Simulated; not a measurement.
C3H11NSi at 8 levels of theory: results, times and hardware

C3H11NSi has 16 atoms, and is taken here as neutral and with spin multiplicity 1. A run at the CCSD(T)/def2-SVP level (129 basis functions) took 7.0 s, on 4 threads of an Intel Xeon at 2.8 GHz, building on an earlier run.

Neighbour distances include: Si–N 1.74 Å, Si–C 1.87 Å, C–N 1.45 Å, C–C 1.53 Å. Single points, computed with an electronic-structure code. Settings: no search from other starts; started from an earlier run. Each one ran with 4 threads of an Intel Xeon at 2.8 GHz.

Method     Basis                      Energy (hartree)  Correlation energy (hartree)  HOMO–LUMO gap (eV)  Dipole (D)  Wall time  Notes
LDA        def2-TZVP (227 functions)  −462.50667        –                             5.17                –           1.1 s
PBE-D4     def2-TZVP (227 functions)  −464.89807        –                             5.30                1.10        2.1 s      also forces
r²SCAN-D4  def2-TZVP (227 functions)  −465.15150        –                             6.07                –           2.7 s
BHLYP-D4   def2-TZVP (227 functions)  −465.18788        –                             9.48                –           2.4 s
PBE0-D4    def2-TZVP (227 functions)  −464.95669        –                             7.47                –           2.3 s
PBE-QIDH   def2-TZVP (227 functions)  −464.83038        –                             –                   –           4.2 s      9 frozen orbitals
MP2        def2-TZVP (227 functions)  −464.33707        −0.84233                      –                   –           2.5 s      9 frozen orbitals
CCSD(T)    def2-SVP (129 functions)   −464.00169        −0.80221                      –                   –           7.0 s      9 frozen orbitals

No ratio to PBE-D4/def2-TZVP is drawn for the higher levels, since the runs differ in settings.

The CCSD(T)/def2-SVP run was launched with:
    dft run in.yaml --threads 4 --pin off --events-out ev --progress --plain --max-ram 4787MiB

Times are wall-clock times, each measured once on a shared host, where other jobs can slow it. The program was a development build of December 2026, and later builds may differ in speed. Results belong to these settings; their convergence is not shown here.
